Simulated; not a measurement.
# The cost of calculations on WAs2Te2

The system is an interface cell of composition WAs2Te2. A run at the HSE06 level (5 atoms, 6×6×1 k mesh) needed 77 s, on 2 threads of an Intel Xeon Platinum 8259CL (Cascade Lake).

Cell: 5 atoms, edges of 3.496, 3.496 and 23.240 Å, angles of 90°, 90° and 120°. Single points with fields on a grid, run with an electronic-structure code. Settings: plane waves to 420 eV with PAW (an earlier set); no spin polarisation. Hardware for each run: 2 threads of an Intel Xeon Platinum 8259CL (Cascade Lake).
- PBEsol (12×12×1 mesh; also forces): 13 s; gap 0.88 eV, largest force 0.071 eV/Å
- HSE06 (6×6×1 mesh): 77 s; gap 1.43 eV

No cost ratio is given, since the runs differ in settings.

The HSE06 run was launched with `dft run input.yaml --threads 2 --pin off --max-ram 5120MiB --backend cpu --events-out ev --progress --plain --runs-dir out`.

Each time is the wall time of a single run on a host shared with other jobs, which makes it rough. The program was a development build of December 2026, and later builds may differ in speed. Gaps lie between the cell's highest filled and lowest empty level on the k mesh. The results hold for the settings shown, and need not be converged.
